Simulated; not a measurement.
# C15H12N2S3: results and run times by method

C15H12N2S3 (SMILES CN(C)c1ccc(-c2ccc(-c3ccc(C#N)s3)s2)s1) has 32 atoms, and is taken here as neutral and with spin multiplicity 3, which need not be its ground state. A run at the PBE0-D4/def2-TZVP level (710 basis functions) took 14 s, on one NVIDIA H100 GPU and 2 threads of an AMD EPYC 7R13 (Zen 3). Every run below took under a minute.

Neighbour distances: C–S 1.74 to 1.76 Å, C–N 1.17 to 1.45 Å, C–C 1.39 to 1.44 Å, C–H 1.09 to 1.11 Å. Single points, run with an electronic-structure code. Settings: def2-TZVP (710 functions); unrestricted; no search from other starts; density fitting. Hardware for each run: one NVIDIA H100 GPU and 2 threads of an AMD EPYC 7R13 (Zen 3).

| Method | Energy (hartree) | Wall time | Notes |
| --- | --- | --- | --- |
| PBE-D4 | −1881.78123 | 9.5 s | started from an earlier run |
| PBE0-D4 | −1881.89850 | 14 s |  |

No ratio is drawn from the two times, since the runs differ in settings.

The PBE0-D4 run was launched with `dft run in.yaml --threads 2 --pin off --events-out ev --progress --plain --max-ram 32768MiB --backend cuda --devices 0, --max-vram 18GiB`.

Each time is the wall time of a single run on a host shared with other jobs, which makes it rough. Other jobs may have used the GPU too. The program was a development build of December 2026, and later builds may differ in speed. Results belong to these settings; their convergence is not shown here.
